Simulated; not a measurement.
# Timings for CH4KNSi: PBE0 and CCSD(T)

CH4KNSi has 8 atoms, and is taken here as neutral and with spin multiplicity 1. A run at the CCSD(T)/def2-TZVP level (156 basis functions) took 11 s, on 2 threads of an AMD EPYC 9R45 (Zen 5). Every run below took under a minute.

Neighbour distances include: K–Si 3.47 Å, K–N 2.49 Å, K–C 2.97 Å, Si–N 1.69 Å. Single points, run with an electronic-structure code. Each run used 2 threads of an AMD EPYC 9R45 (Zen 5).
- PBE0 (def2-TZVPD, 189 functions; also forces): 2.6 s; energy −984.33110 hartree, HOMO–LUMO gap 3.13 eV, dipole 9.21 D
- CCSD(T) (def2-TZVP, 156 functions; 12 frozen orbitals): 11 s; energy −983.50426 hartree, correlation energy −0.72822 hartree

No cost ratio is given, since the runs differ in settings.

The CCSD(T)/def2-TZVP run was launched with `dft run input.yaml --threads 2 --pin off --max-ram 4350MiB --events-out events.jsonl --progress --plain --runs-dir runs`.

Times are wall-clock times, each measured once on a host shared with other jobs, which makes it rough. The times of the program are those of a development build of December 2026. Unless noted, its times include a search for a lower state from other starts. Results belong to these settings; their convergence is not shown here.
